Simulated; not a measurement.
# Timings for C3H8F2Si2: HF and r²SCAN

C3H8F2Si2 (SMILES CC1(F)[SiH2]C[SiH]1F) has 15 atoms, and is taken here as neutral and with spin multiplicity 1. A run at the r²SCAN-D4/def2-SVP level (146 basis functions) finished in 2.5 s, on 2 threads of an Intel Xeon at 2.7 GHz. Every run below took under ten seconds.

Neighbour distances include: Si–F 1.61 Å, Si–C 1.91 to 1.95 Å, C–F 1.41 Å, C–C 1.52 Å. Single points, run with an electronic-structure code. Each one ran with 2 threads of an Intel Xeon at 2.7 GHz.
- r²SCAN-D4 (def2-SVP, 146 functions; no search from other starts): 2.5 s; energy −897.21004 hartree
- HF (STO-3G, 51 functions): 0.42 s; energy −884.19972 hartree

No cost ratio is given, since the runs differ in settings.

The r²SCAN-D4/def2-SVP run was launched with `dft run input.yaml --threads 2 --pin off --max-ram 5220MiB --events-out events.jsonl --progress --plain --runs-dir runs`.

Times are wall-clock times, each measured once on a host shared with other jobs, which makes it rough. The program was a development build of December 2026, and later builds may differ in speed. Unless noted, its times include a search for a lower state from other starts. Results belong to these settings; their convergence is not shown here.
